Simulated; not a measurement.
# C4H4O: results and run times by method

C4H4O (SMILES O=C1C=CC1) has 9 atoms, and is taken here as neutral and with spin multiplicity 1. A geometry optimisation at the B2PLYP/def2-TZVPP level (211 basis functions) needed 2.8 min, on 4 threads of an Intel Xeon Platinum 8259CL (Cascade Lake).

Neighbour distances at the start: C–O 1.21 Å, C–C 1.36 to 1.57 Å, C–H 1.10 to 1.11 Å. Geometry optimisations, run with an electronic-structure code.

| Method | Basis | Energy (hartree) | Dipole (D) | Wall time | Hardware | Notes |
| --- | --- | --- | --- | --- | --- | --- |
| PBE-D4 | def2-SVP (90 functions) | −229.55513 | 2.99 | 4.5 s | 4 threads, Intel Xeon at 2.7 GHz |  |
| r²SCAN-D4 | def2-TZVPP (211 functions) | −229.95317 | 3.39 | 26 s | 4 threads, Intel Xeon at 2.7 GHz |  |
| HF | 6-31G* (83 functions) | −228.60392 | 3.73 | 6.1 s | 4 threads, Intel Xeon at 2.7 GHz |  |
| B3LYP-D4 | def2-TZVPP (211 functions) | −230.09571 | 3.44 | 20 s | 4 threads, Intel Xeon at 2.7 GHz |  |
| PBE0-D4 | def2-TZVPP (211 functions) | −229.82052 | 3.43 | 25 s | 4 threads, Intel Xeon at 2.7 GHz |  |
| B2PLYP | def2-TZVPP (211 functions) | −229.89601 | – | 2.8 min | 4 threads, Intel Xeon Platinum 8259CL (Cascade Lake) | 5 frozen orbitals |

No ratio to PBE-D4/def2-SVP is drawn for the higher levels, since the runs differ in hardware or settings.

The B2PLYP/def2-TZVPP run was launched with `dft run input.yaml --threads 4 --pin off --max-ram 10240MiB --backend cpu --events-out ev --progress --plain --runs-dir out`.

Times are wall-clock times, each measured once on a shared host, where other jobs can slow it. The program was a development build of December 2026, and later builds may differ in speed. Unless noted, its times include a search for a lower state from other starts. The results hold for the settings shown, and need not be converged.
